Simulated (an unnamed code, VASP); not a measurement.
# How long does HSE06 take for AuSi64?

The system is a supercell of composition AuSi64. A run at the HSE06 level (65 atoms, 1×1×1 k mesh) took 47 min in VASP, on one NVIDIA H100 GPU and 4 MPI ranks on an AMD EPYC 7R13 (Zen 3).

Cell: 65 atoms, edges of 10.866 Å, angles of 90°, 19.74 Å³ per atom. Single points with forces, stress and populations, run with VASP 6.6.1. Settings: plane waves to 400 eV with PAW (Au, Si); a 1×1×1 k mesh; spin-polarised.
- PBEsol: 6.1 min with 1 MPI rank on an AMD EPYC (Zen 5); pressure 2.0 GPa, largest force 0.109 eV/Å, net moment 0.00 μB
- HSE06 (PRECFOCK = Fast): 47 min on one NVIDIA H100 GPU and 4 MPI ranks on an AMD EPYC 7R13 (Zen 3); pressure 2.0 GPa, largest force 0.108 eV/Å, net moment 0.88 μB

No cost ratio is given, since the runs differ in hardware. The time of HSE06 includes a first step with PBE, which took 8.4 min. A busy host probably lengthened the run of HSE06.

The cell is the same as above. Single points with forces, populations and analysis of states, computed with the unnamed code. Settings: a 1×1×1 shifted k mesh; spin-polarised; symmetry off. Each run used one NVIDIA H100 GPU and 2 threads of an AMD EPYC 7R13 (Zen 3).
- PBE (plane waves to 420 eV with PAW): gap 0.08 eV, largest force 0.083 eV/Å, net moment 0.97 μB
- r²SCAN (plane waves to 500 eV with PAW): gap 0.13 eV, largest force 0.062 eV/Å, net moment 1.00 μB

Each step of the HSE06 run was launched with `mpirun -np 4 vasp_gam > vasp.out`.

Times are wall-clock times, each measured once on a shared host, where other jobs can slow it. Other jobs may have used the GPU too. The unnamed code was a development build of December 2026. Gaps lie between the cell's highest filled and lowest empty level on the k mesh. The results hold for the settings shown, and need not be converged.
